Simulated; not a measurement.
# What PBE and CCSD(T) cost for Be3S3

Be3S3 has 6 atoms, and is taken here as neutral and with spin multiplicity 1. A run at the CCSD(T)/def2-TZVPP level (183 basis functions) needed 56 s, on 2 threads of an Arm Neoverse V2, building on an earlier run.

Neighbour distances: S–S 2.19 Å, Be–S 1.92 to 2.13 Å, Be–Be 2.07 to 2.25 Å. Single points, computed with an electronic-structure code. Settings: no search from other starts; started from an earlier run. Each one ran with 2 threads of an Arm Neoverse V2.

| Method | Basis | Energy (hartree) | Correlation energy (hartree) | HOMO–LUMO gap (eV) | Dipole (D) | Wall time | Notes |
| --- | --- | --- | --- | --- | --- | --- | --- |
| LDA | def2-TZVP (168 functions) | −1234.28276 | – | 2.01 | – | 1.2 s |  |
| PBE-D4 | def2-TZVP (168 functions) | −1238.39582 | – | 2.14 | 1.96 | 2.6 s | also forces |
| r²SCAN-D4 | def2-TZVP (168 functions) | −1238.88066 | – | 2.58 | – | 4.7 s |  |
| CAM-B3LYP-D4 | def2-TZVP (168 functions) | −1238.96398 | – | 6.14 | – | 3.7 s |  |
| PBE0-D4 | def2-TZVP (168 functions) | −1238.50274 | – | 3.89 | – | 3.7 s |  |
| CCSD(T) | def2-TZVPP (183 functions) | −1237.46755 | −0.80951 | – | – | 56 s | 15 frozen orbitals |

No ratio to PBE-D4/def2-TZVP is drawn for the higher levels, since the runs differ in settings.

The CCSD(T)/def2-TZVPP run was launched with `dft run in.yaml --threads 2 --pin off --events-out ev --progress --plain --max-ram 4352MiB`.

Each time is the wall time of a single run on a shared host, where other jobs can slow it. The times of the program are those of a development build of December 2026. Results belong to these settings; their convergence is not shown here.
